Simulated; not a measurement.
# C2H6BFSi at 8 levels of theory: results, times and hardware

C2H6BFSi (SMILES B[SiH]1CC1F) has 11 atoms, and is taken here as neutral and with spin multiplicity 1. A run at the CCSD(T)/def2-TZVPP level (250 basis functions) needed 2.3 min, on 4 threads of an Arm Neoverse V1. Every run below took under five minutes.

Neighbour distances include: Si–C 1.91 to 1.92 Å, B–Si 1.95 Å, C–F 1.36 Å, C–C 1.48 Å. Single points, run with an electronic-structure code. Each one ran with 4 threads of an Arm Neoverse V1.

| Method | Basis | Energy (hartree) | Correlation energy (hartree) | HOMO–LUMO gap (eV) | Dipole (D) | Wall time | Notes |
| --- | --- | --- | --- | --- | --- | --- | --- |
| PBE-D4 | def2-TZVPP (250 functions) | −493.62633 | – | 2.55 | 1.19 | 2.6 s | also forces |
| r²SCAN-D4 | def2-TZVPP (250 functions) | −493.88196 | – | 2.92 | 1.28 | 5.0 s | also forces |
| PBE0-D4 | def2-TZVPP (250 functions) | −493.66840 | – | 4.33 | – | 2.7 s |  |
| ωB97M-V | def2-TZVPP (250 functions) | −493.90591 | – | 8.19 | 1.56 | 11 s | also forces |
| ωB97X-V | def2-TZVPP (250 functions) | −493.90377 | – | 8.49 | – | 7.5 s |  |
| B2PLYP | def2-TZVPP (250 functions) | −493.73363 | – | – | – | 5.5 s | 9 frozen orbitals |
| MP2 | def2-QZVPP (478 functions) | −493.16432 | −0.86565 | – | – | 22 s | 9 frozen orbitals |
| CCSD(T) | def2-TZVPP (250 functions) | −493.16592 | −0.88512 | – | – | 2.3 min | 9 frozen orbitals |

On like hardware and at like settings, r²SCAN-D4/def2-TZVPP took about 1.9 times as long as PBE-D4/def2-TZVPP, and ωB97M-V/def2-TZVPP about 4.2 times. No ratio to PBE-D4/def2-TZVPP is drawn for the other higher levels, since the runs differ in settings.

The CCSD(T)/def2-TZVPP run was launched with `dft run in.yaml --threads 4 --pin off --events-out ev --progress --plain --max-ram 10444MiB`.

Times are wall-clock times, each measured once on a shared host, where other jobs can slow it. The program was a development build of December 2026, and later builds may differ in speed. Unless noted, its times include a search for a lower state from other starts. The results hold for the settings shown, and need not be converged.
